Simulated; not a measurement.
# Timings for GeO4: PBE, CCSD(T) and more

GeO4 has 5 atoms, and is taken here as neutral and with spin multiplicity 1. A run at the CCSD(T)/def2-TZVPP level (172 basis functions) finished in 94 s, on 4 threads of an Arm Neoverse V1, building on an earlier run. Every run below took under five minutes.

Neighbour distances: Ge–O 1.63 to 2.11 Å, O–O 1.23 Å. Single points, run with an electronic-structure code. Settings: no search from other starts; started from an earlier run. Each one ran with 4 threads of an Arm Neoverse V1.

| Method | Basis | Energy (hartree) | Correlation energy (hartree) | HOMO–LUMO gap (eV) | Dipole (D) | Wall time | Notes |
| --- | --- | --- | --- | --- | --- | --- | --- |
| PBE-D4 | def2-TZVP (172 functions) | −2377.23613 | – | – | 0.65 | 1.6 s | also forces |
| r²SCAN-D4 | def2-TZVP (172 functions) | −2377.66926 | – | 0.22 | – | 2.9 s |  |
| PBE0-D4 | def2-TZVP (172 functions) | −2377.22616 | – | 2.80 | – | 2.1 s |  |
| r²SCANh-D4 | def2-TZVP (172 functions) | −2377.62462 | – | 1.35 | – | 3.7 s |  |
| ωB97M-V | def2-TZVP (172 functions) | −2377.61283 | – | 7.67 | – | 15 s |  |
| CCSD(T) | def2-TZVPP (172 functions) | −2375.90925 | −1.25301 | – | – | 94 s | 13 frozen orbitals |

No ratio to PBE-D4/def2-TZVP is drawn for the higher levels, since the runs differ in settings.

The CCSD(T)/def2-TZVPP run was launched with `dft run in.yaml --threads 4 --pin off --events-out ev --progress --plain --max-ram 8704MiB`.

Times are wall-clock times, each measured once on a shared host, where other jobs can slow it. The times of the program are those of a development build of December 2026. The results hold for the settings shown, and need not be converged.
